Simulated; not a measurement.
# SiNH2S at 6 levels of theory: results, times and hardware

SiNH2S has 5 atoms, and is taken here as neutral and with spin multiplicity 2. A run at the CCSD(T)/def2-TZVPP level (143 basis functions) took 49 s, on 2 threads of an Intel Xeon Platinum 8259CL (Cascade Lake). Every run below took under a minute.

Neighbour distances: Si–S 1.96 Å, Si–N 1.69 Å, N–H 1.01 Å. Single points, computed with an electronic-structure code. Settings: def2-TZVPP (143 functions); unrestricted. Hardware for each run: 2 threads of an Intel Xeon Platinum 8259CL (Cascade Lake).
- PBE-D4: 3.1 s; energy −743.32547 hartree
- r²SCAN-D4: 6.0 s; energy −743.62266 hartree
- B3LYP-D4: 4.3 s; energy −743.74686 hartree
- PBE0-D4: 4.6 s; energy −743.38170 hartree
- ωB97M-V: 13 s; energy −743.63949 hartree
- CCSD(T) (11 frozen orbitals): 49 s; energy −742.67243 hartree, correlation energy −0.52374 hartree

No ratio to PBE-D4 is drawn for the higher levels, because of different settings or searches for a lower state.

The CCSD(T) run was launched with `dft run in.yaml --threads 2 --pin off --events-out ev --progress --plain --max-ram 4352MiB`.

Times are wall-clock times, each measured once on a host shared with other jobs, which makes it rough. The times of the program are those of a development build of December 2026. Unless noted, its times include a search for a lower state from other starts. The results hold for the settings shown, and need not be converged.
